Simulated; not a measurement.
# CH4MoO3 at 11 levels of theory: results, times and hardware

CH4MoO3 (SMILES [CH3][Mo](=[O])(=[O])[OH]) has 9 atoms, and is taken here as neutral and with spin multiplicity 1. A run at the CCSD(T)/def2-TZVPP level (236 basis functions) took 2.3 min, on 4 threads of an Intel Xeon at 2.8 GHz. Every run below took under five minutes.

Neighbour distances: Mo–O 1.68 to 1.87 Å, Mo–C 2.10 Å, O–H 0.96 Å, C–H 1.09 Å. Single points, run with an electronic-structure code. Settings: core potential. Hardware for each run: 4 threads of an Intel Xeon at 2.8 GHz.

| Method | Basis | Energy (hartree) | Correlation energy (hartree) | HOMO–LUMO gap (eV) | Dipole (D) | Wall time | Notes |
| --- | --- | --- | --- | --- | --- | --- | --- |
| BLYP-D4 | def2-TZVPP (236 functions) | −334.62873 | – | 4.22 | – | 1.8 s |  |
| revPBE-D4 | def2-TZVPP (236 functions) | −334.67624 | – | 4.26 | – | 1.7 s |  |
| B97M-V | def2-TZVPP (236 functions) | −334.59891 | – | 4.79 | – | 6.0 s |  |
| r²SCAN-D4 | def2-TZVPP (236 functions) | −334.57959 | – | 4.65 | 3.17 | 3.4 s | also forces |
| BHLYP-D4 | def2-TZVPP (236 functions) | −334.36603 | – | 8.81 | – | 2.4 s |  |
| HSE06-D4 | def2-TZVPP (236 functions) | −334.33904 | – | 5.79 | – | 2.6 s |  |
| PBE0-D4 | def2-TZVPP (236 functions) | −334.35187 | – | 6.57 | – | 2.3 s |  |
| PBE-QIDH | def2-TZVPP (236 functions) | −334.25121 | – | – | – | 4.8 s | 4 frozen orbitals |
| MP2 | def2-QZVPP (429 functions) | −334.13405 | −1.63417 | – | – | 14 s | 4 frozen orbitals |
| RPA@PBE | def2-TZVPP (236 functions) | −334.56538 | −2.16983 | – | – | 4.3 s | 4 frozen orbitals |
| CCSD(T) | def2-TZVPP (236 functions) | −334.01412 | −1.53167 | – | – | 2.3 min | 4 frozen orbitals |

With matching settings and hardware, PBE-QIDH/def2-TZVPP took about 2.6 times as long as BLYP-D4/def2-TZVPP, RPA@PBE/def2-TZVPP about 2.4 times and CCSD(T)/def2-TZVPP about 76 times. No ratio to BLYP-D4/def2-TZVPP is drawn for r²SCAN-D4/def2-TZVPP or MP2/def2-QZVPP, since the runs differ in settings.

The CCSD(T)/def2-TZVPP run was launched with `dft run in.yaml --threads 4 --pin off --events-out ev --progress --plain --max-ram 10444MiB`.

Times are wall-clock times, each measured once on a shared host, where other jobs can slow it. The program was a development build of December 2026, and later builds may differ in speed. Unless noted, its times include a search for a lower state from other starts. Results belong to these settings; their convergence is not shown here.
